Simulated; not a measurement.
How long does PBE0 take for Si2PH5O?

Si2PH5O has 9 atoms, and is taken here as neutral and with spin multiplicity 3, which need not be its ground state. A run at the PBE0/def2-TZVPD level (214 basis functions) needed 4.8 min, on 1 thread of an Intel Xeon at 2.5 GHz (Skylake/Cascade Lake).

Neighbour distances include: Si–P 2.29 Å, Si–Si 2.62 Å, Si–O 1.69 Å, P–H 1.43 Å. Single point, computed with an electronic-structure code. Settings: def2-TZVPD (214 functions); unrestricted. PBE0 took 4.8 min on 1 thread of an Intel Xeon at 2.5 GHz (Skylake/Cascade Lake). Result: energy −998.07839 hartree.

Another geometry was used too. Neighbour distances include: Si–P 2.27 Å, Si–Si 2.66 Å, Si–O 1.65 Å, P–H 1.38 Å. Single point, computed with an electronic-structure code. Settings: def2-SVP (93 functions); unrestricted; no search from other starts. r²SCAN-D4 took 5.4 s on 2 threads of an AMD EPYC (Zen 3). Result: energy −998.00057 hartree.

The PBE0/def2-TZVPD run was launched with:
    dft run input.yaml --threads 1 --pin off --max-ram 2610MiB --events-out events.jsonl --progress --plain --runs-dir runs

Each time is the wall time of a single run on a host shared with other jobs, which makes it rough. The program was a development build of December 2026, and later builds may differ in speed. Unless noted, its times include a search for a lower state from other starts. The results hold for the settings shown, and need not be converged.
